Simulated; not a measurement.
Al4H4 at 10 levels of theory: results, times and hardware

Al4H4 has 8 atoms, and is taken here with a charge of −1 and with spin multiplicity 2. A run at the RPA@PBE/def2-TZVPD level (208 basis functions) finished in 5.5 s, on 4 threads of an Arm Neoverse V2, building on an earlier run.

Neighbour distances: Al–Al 2.52 to 2.90 Å, Al–H 1.63 to 1.87 Å. Single points, run with an electronic-structure code. Settings: unrestricted; no search from other starts. Hardware for each run: 4 threads of an Arm Neoverse V2.

Method     Basis                       Energy (hartree)  Correlation energy (hartree)  Wall time  Notes
PBE-D4     def2-TZVPD (208 functions)  −971.62019        –                             4.3 s      started from an earlier run; also forces
revPBE-D4  def2-TZVPD (208 functions)  −971.97212        –                             4.0 s      started from an earlier run
r²SCAN-D4  def2-TZVPD (208 functions)  −972.04851        –                             9.5 s      started from an earlier run
HF         6-31G (60 functions)        −969.82215        –                             0.35 s
B3LYP-D4   6-31G (60 functions)        −972.09922        –                             1.4 s
HSE06-D4   def2-TZVPD (208 functions)  −971.68154        –                             8.0 s      started from an earlier run
PBE0-D4    def2-TZVPD (208 functions)  −971.70586        –                             8.5 s      started from an earlier run
PBE-QIDH   def2-TZVPD (208 functions)  −971.32433        –                             11 s       20 frozen orbitals; started from an earlier run
MP2        def2-TZVPD (208 functions)  −970.30033        −0.31990                      4.6 s      20 frozen orbitals; started from an earlier run
RPA@PBE    def2-TZVPD (208 functions)  −970.58346        −0.66372                      5.5 s      20 frozen orbitals; started from an earlier run

No ratio to PBE-D4/def2-TZVPD is drawn for the higher levels, since the runs differ in settings.

The RPA@PBE/def2-TZVPD run was launched with:
    dft run in.yaml --threads 4 --pin off --events-out ev --progress --plain --max-ram 4787MiB

Each time is the wall time of a single run on a shared host, where other jobs can slow it. The times of the program are those of a development build of December 2026. Results belong to these settings; their convergence is not shown here.
